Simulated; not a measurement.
# Timings for CH3MgNS: PBE, CCSD(T) and more

CH3MgNS has 7 atoms, and is taken here as neutral and with spin multiplicity 1. A run at the CCSD(T)/def2-TZVPP level (178 basis functions) needed 44 s, on 2 threads of an Intel Xeon Platinum 8375C (Ice Lake).

Neighbour distances include: Mg–S 2.57 Å, N–S 1.69 Å, Mg–N 1.91 Å, Mg–C 2.12 Å. Single points, computed with an electronic-structure code. Settings: def2-TZVPP (178 functions). Each one ran with 2 threads of an Intel Xeon Platinum 8375C (Ice Lake).

| Method | Energy (hartree) | Correlation energy (hartree) | HOMO–LUMO gap (eV) | Wall time | Notes |
| --- | --- | --- | --- | --- | --- |
| PBE-D4 | −692.40036 | – | – | 2.8 s |  |
| r²SCAN-D4 | −692.70011 | – | – | 3.0 s |  |
| B3LYP-D4 | −692.86394 | – | – | 2.7 s |  |
| PBE0-D4 | −692.45421 | – | 2.46 | 2.5 s |  |
| ωB97M-V | −692.74553 | – | – | 17 s |  |
| CCSD(T) | −691.89217 | −0.79350 | – | 44 s | 8 frozen orbitals |

At the same numerical settings on the same kind of machine, r²SCAN-D4 took about 1.1 times as long as PBE-D4, ωB97M-V about 5.9 times and CCSD(T) about 15 times.

The CCSD(T) run was launched with `dft run in.yaml --threads 2 --pin off --events-out ev --progress --plain --max-ram 4352MiB`.

Each time is the wall time of a single run on a shared host, where other jobs can slow it. The program was a development build of December 2026, and later builds may differ in speed. Unless noted, its times include a search for a lower state from other starts. The results hold for the settings shown, and need not be converged.
